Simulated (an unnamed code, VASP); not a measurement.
# Zr9Se8S10: results and run times by method

The system is a slab of composition Zr9Se8S10. A run at the HSE06 level (27 atoms, 2×2×1 k mesh) finished in 86 s in the unnamed code, on one NVIDIA H100 GPU and 4 threads of an AMD EPYC 7R13 (Zen 3).

Cell: 27 atoms, edges of 11.040, 11.035 and 18.000 Å, angles of 90°, 90° and 120°. Single point with forces, populations and analysis of states, run with the unnamed code. Settings: plane waves to 420 eV with PAW; a 2×2×1 k mesh; no spin polarisation. HSE06 took 86 s on one NVIDIA H100 GPU and 4 threads of an AMD EPYC 7R13 (Zen 3). Result: gap 1.38 eV, largest force 0.113 eV/Å.

The cell is the same as above. Single point with forces and stress, computed with VASP 6.6.1. Settings: plane waves to 400 eV with PAW (S, Se, Zr_sv); a 3×3×1 k mesh; no spin polarisation. PBEsol result: gap 0.64 eV, largest force 0.043 eV/Å.

The HSE06 run was launched with `dft run in.yaml --threads 4 --pin off --max-ram 61750MiB --runs-dir r --events-out ev --progress --plain --backend cuda --devices 0, --max-vram 37GiB`.

Each time is the wall time of a single run on a host shared with other jobs, which makes it rough. Other jobs may have used the GPU too. The unnamed code was a development build of December 2026, and later builds may differ in speed. Gaps lie between the cell's highest filled and lowest empty level on the k mesh. Results belong to these settings; their convergence is not shown here.
